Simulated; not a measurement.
# The cost of calculations on As3Se

As3Se has 4 atoms, and is taken here as neutral and with spin multiplicity 2. A run at the PBE0-D4/def2-TZVP level (192 basis functions) finished in 69 s, on 4 threads of an Arm Neoverse V1. Every run below took under five minutes.

Neighbour distances: As–Se 2.45 Å, As–As 2.47 Å. Single points, run with an electronic-structure code. Settings: def2-TZVP (192 functions); unrestricted; no search from other starts. Each run used 4 threads of an Arm Neoverse V1.
- PBE-D4 (started from an earlier run): 13 s; energy −9107.88417 hartree
- r²SCAN-D4 (started from an earlier run): 29 s; energy −9109.18878 hartree
- PBE0-D4: 69 s; energy −9108.13442 hartree

No ratio to PBE-D4 is drawn for r²SCAN-D4 or PBE0-D4, because of different settings or a start from an earlier run.

The PBE0-D4 run was launched with `dft run in.yaml --threads 4 --pin off --events-out ev --progress --plain --max-ram 4787MiB`.

Times are wall-clock times, each measured once on a host shared with other jobs, which makes it rough. The times of the program are those of a development build of December 2026. Results belong to these settings; their convergence is not shown here.
